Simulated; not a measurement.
# Timings for Zn96O96F: PBEsol and HSE06

The system is a supercell of composition Zn96O96F with a charge of +1 per cell. A run at the HSE06 level (193 atoms, 1×1×1 shifted k mesh) needed 4.2 min, on one NVIDIA GB200 GPU and 8 threads of an Arm Neoverse V2.

Cell: 193 atoms, edges of 12.920, 16.783 and 10.429 Å, angles of 90°, 11.72 Å³ per atom. Single point with forces, populations and analysis of states, computed with an electronic-structure code. Settings: plane waves to 420 eV with PAW; a 1×1×1 shifted k mesh; no spin polarisation; symmetry off. HSE06 took 4.2 min on one NVIDIA GB200 GPU and 8 threads of an Arm Neoverse V2. Result: gap 0.16 eV, largest force 0.101 eV/Å.

At one k point in this cell, the results of HSE06 may be off.

Starting cell: 193 atoms, edges of 12.920, 16.783 and 10.429 Å, angles of 90°, 11.72 Å³ per atom. Its atoms' positions may differ from those above. Relaxation of the atoms, run with an electronic-structure code. Further output: populations. Settings: plane waves to 420 eV with PAW; a 1×1×1 shifted k mesh; no spin polarisation; symmetry off. PBEsol took 15 s on one NVIDIA GB200 GPU and 8 threads of an Arm Neoverse V2. Result: gap 0.04 eV.

The HSE06 run was launched with `dft run in.yaml --threads 8 --pin off --max-ram 118750MiB --runs-dir r --events-out ev --progress --plain --backend cuda --devices 0, --max-vram 170GiB`.

Each time is the wall time of a single run on a shared host, where other jobs can slow it. Other jobs may have used the GPU too. The program was a development build of December 2026, and later builds may differ in speed. Gaps lie between the cell's highest filled and lowest empty level on the k mesh. The results hold for the settings shown, and need not be converged.
